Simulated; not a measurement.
# What PBE and CCSD(T) cost for CH3ClCu

CH3ClCu (SMILES CCl.[Cu+]) has 6 atoms, and is taken here with a charge of +1 and with spin multiplicity 1. A run at the CCSD(T)/def2-TZVPPD level (206 basis functions) took 43 s, on 4 threads of an Arm Neoverse V1. Every run below took under a minute.

Neighbour distances: C–Cl 1.81 Å, C–H 1.09 Å. No bond of normal length joins Cu and CH3Cl, which come within 4.26 Å. Single points, computed with an electronic-structure code. Settings: def2-TZVPPD (206 functions). Each one ran with 4 threads of an Arm Neoverse V1.

| Method | Energy (hartree) | Correlation energy (hartree) | HOMO–LUMO gap (eV) | Wall time | Notes |
| --- | --- | --- | --- | --- | --- |
| PBE-D4 | −2139.85583 | – | – | 2.9 s |  |
| r²SCAN-D4 | −2140.26749 | – | – | 4.9 s |  |
| B3LYP-D4 | −2140.42279 | – | – | 2.1 s |  |
| PBE0-D4 | −2139.90883 | – | 2.13 | 2.4 s |  |
| ωB97M-V | −2140.21706 | – | – | 6.5 s |  |
| CCSD(T) | −2138.66546 | −0.82708 | – | 43 s | 15 frozen orbitals |

At the same numerical settings on the same kind of machine, r²SCAN-D4 took about 1.7 times as long as PBE-D4, ωB97M-V about 2.2 times and CCSD(T) about 15 times.

The CCSD(T) run was launched with `dft run in.yaml --threads 4 --pin off --events-out ev --progress --plain --max-ram 9574MiB`.

Each time is the wall time of a single run on a shared host, where other jobs can slow it. The times of the program are those of a development build of December 2026. Unless noted, its times include a search for a lower state from other starts. Results belong to these settings; their convergence is not shown here.
